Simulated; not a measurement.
# What HF and r²SCAN cost for CH5O2Y

CH5O2Y has 9 atoms, and is taken here as neutral and with spin multiplicity 3, which need not be its ground state. A run at the r²SCAN-D4/def2-SVP level (98 basis functions) finished in 4.2 s, on 2 threads of an Arm Neoverse V1. Every run below took under ten seconds.

Neighbour distances include: Y–O 2.12 to 2.22 Å, Y–C 2.94 Å, C–O 1.33 Å, Y–H 1.63 to 2.57 Å. Single points, computed with an electronic-structure code. Settings: unrestricted. Hardware for each run: 2 threads of an Arm Neoverse V1.
- r²SCAN-D4 (def2-SVP, 98 functions; no search from other starts; core potential): 4.2 s; energy −229.56754 hartree
- HF (STO-3G, 47 functions): 1.6 s; energy −3485.38972 hartree

No ratio is drawn from the two times, since the runs differ in settings.

The r²SCAN-D4/def2-SVP run was launched with `dft run input.yaml --threads 2 --pin off --max-ram 5220MiB --events-out events.jsonl --progress --plain --runs-dir runs`.

Each time is the wall time of a single run on a shared host, where other jobs can slow it. The times of the program are those of a development build of December 2026. Unless noted, its times include a search for a lower state from other starts. Results belong to these settings; their convergence is not shown here.
